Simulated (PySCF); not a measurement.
# What PBE and CAM-B3LYP cost for RaBH4

RaBH4 has 6 atoms, and is taken here with a charge of +1 and with spin multiplicity 1. A run at the CAM-B3LYP level (74 basis functions) finished in 2.5 s in PySCF, on 2 threads of an Arm Neoverse V1, building on an earlier run. Every run below took under ten seconds.

Neighbour distances: Ra–B 2.73 Å, Ra–H 2.54 Å, B–H 1.21 to 1.27 Å. Single points with forces, run with PySCF 2.14.0. Settings: Ra CRENBL with ECP78, B def2-SVP, H def2-SVP (74 functions); density fitting; started from an earlier run. Each one ran with 2 threads of an Arm Neoverse V1.
- PBE: 2.1 s; energy −51.07569 hartree, HOMO–LUMO gap 3.94 eV
- TPSS: 3.3 s; energy −51.15213 hartree, HOMO–LUMO gap 4.34 eV
- CAM-B3LYP: 2.5 s; energy −51.06493 hartree, HOMO–LUMO gap 7.76 eV
- TPSSh: 3.5 s; energy −51.14806 hartree, HOMO–LUMO gap 5.07 eV

No ratio to PBE is drawn for TPSS, CAM-B3LYP or TPSSh, because of a start from an earlier run.

The CAM-B3LYP run was launched with `OMP_NUM_THREADS=2 python run.py`.

Times are wall-clock times, each measured once on a shared host, where other jobs can slow it. Results belong to these settings; their convergence is not shown here.
